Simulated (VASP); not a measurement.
# NbTc3: results and run times by method

The system is a crystal of composition NbTc3. A run at the r²SCAN level (4 atoms, 6×6×6 k mesh) needed 86 s in VASP, with 1 MPI rank on an Intel Xeon.

Starting cell: 4 atoms, space group Pm-3m, edges of 3.935 Å, angles of 90°, 15.23 Å³ per atom. Relaxations of cell and atoms, run with VASP 6.6.1. Settings: plane waves to 500 eV with PAW (Nb_sv, Tc_pv); no spin polarisation. Each one ran with 1 MPI rank on an AMD EPYC (Zen 5).
- LDA (6×6×6 mesh): 93 s; relaxed volume 14.64 Å³/atom, no gap
- PBEsol (7×7×7 mesh): 83 s; relaxed volume 14.90 Å³/atom, no gap

No cost ratio is given, since the runs differ in settings.

Another cell: 4 atoms, space group Pm-3m, edges of 3.930 Å, angles of 90°, 15.18 Å³ per atom. Single point with fields on a grid, computed with VASP 6.6.1. Settings: plane waves to 550 eV with PAW (Nb_sv, Tc_pv); a 6×6×6 k mesh; no spin polarisation. r²SCAN took 86 s with 1 MPI rank on an Intel Xeon. Result: no gap, pressure 0.3 GPa.

The time of r²SCAN includes a first step with PBE, which took 24 s.

Each step of the r²SCAN run was launched with `mpirun -np 1 vasp_std > vasp.out`.

Each time is the wall time of a single run on a host shared with other jobs, which makes it rough. Results belong to these settings; their convergence is not shown here.
